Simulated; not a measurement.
What PBE and HSE06 cost for ZrN

The system is a crystal of composition ZrN. A run at the HSE06 level (4 atoms, 6×6×4 k mesh) needed 91 s, on 4 threads of an Intel Xeon at 2.5 GHz (Skylake/Cascade Lake). Every run below took under five minutes.

Starting cell: 4 atoms, space group P6_3/mmc, edges of 3.162, 3.162 and 5.446 Å, angles of 90°, 90° and 120°, 11.79 Å³ per atom. Relaxations of cell and atoms, computed with an electronic-structure code. Settings: an 18×18×8 k mesh; no spin polarisation. Each one ran with 1 thread of an AMD EPYC 9R45 (Zen 5).

Method  Basis        Relaxed volume (Å³/atom)  Gap (eV)  Wall time
LDA     PAW, 420 eV  11.57                     none      24 s
PBE     PAW, 420 eV  12.13                     none      27 s
r²SCAN  PAW, 500 eV  12.06                     none      49 s

No ratio to PBE is drawn for r²SCAN, since the runs differ in settings.

Another cell: 4 atoms, space group P6_3/mmc, edges of 3.163, 3.163 and 5.440 Å, angles of 90°, 90° and 120°, 11.79 Å³ per atom. Single points with forces and stress, run with an electronic-structure code. Settings: plane waves to 420 eV with PAW; no spin polarisation.

Method  k mesh    Gap (eV)  Pressure (GPa)  Wall time  Hardware
PBEsol  18×18×10  none      0.0             9.4 s      1 thread, Arm Neoverse V1
HSE06   6×6×4     none      2.1             91 s       4 threads, Intel Xeon at 2.5 GHz (Skylake/Cascade Lake)

No cost ratio is given, since the runs differ in hardware and settings.

The HSE06 run was launched with:
    dft run input.yaml --threads 4 --pin off --max-ram 10240MiB --backend cpu --events-out ev --progress --plain --runs-dir out

Times are wall-clock times, each measured once on a shared host, where other jobs can slow it. The times of the program are those of a development build of December 2026. Results belong to these settings; their convergence is not shown here.
